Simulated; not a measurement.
# NbH4: results and run times by method

NbH4 has 5 atoms, and is taken here with a charge of +1 and with spin multiplicity 1. A run at the CCSD(T)/def2-TZVPP level (112 basis functions) took 1.1 s, on 4 threads of an Intel Xeon Platinum 8488C (Sapphire Rapids), building on an earlier run.

Neighbour distances: Nb–H 1.76 Å. Single points, run with an electronic-structure code. Settings: core potential. Hardware for each run: 4 threads of an Intel Xeon Platinum 8488C (Sapphire Rapids).

| Method | Basis | Energy (hartree) | Correlation energy (hartree) | HOMO–LUMO gap (eV) | Wall time | Notes |
| --- | --- | --- | --- | --- | --- | --- |
| PBE-D4 | def2-TZVP (64 functions) | −58.95726 | – | 3.01 | 0.25 s | no search from other starts; started from an earlier run |
| r²SCAN-D4 | def2-TZVP (64 functions) | −58.96830 | – | 3.60 | 0.45 s | no search from other starts; started from an earlier run |
| PBE0-D4 | def2-TZVP (64 functions) | −58.92210 | – | 5.62 | 0.30 s |  |
| CCSD(T) | def2-TZVPP (112 functions) | −58.76893 | −0.47232 | – | 1.1 s | no frozen orbitals; no search from other starts; started from an earlier run |

No ratio to PBE-D4/def2-TZVP is drawn for r²SCAN-D4/def2-TZVP, PBE0-D4/def2-TZVP or CCSD(T)/def2-TZVPP, because of different settings or a start from an earlier run.

The CCSD(T)/def2-TZVPP run was launched with `dft run in.yaml --threads 4 --pin off --events-out ev --progress --plain --max-ram 3916MiB`.

Times are wall-clock times, each measured once on a host shared with other jobs, which makes it rough. The times of the program are those of a development build of December 2026. Unless noted, its times include a search for a lower state from other starts. The results hold for the settings shown, and need not be converged.
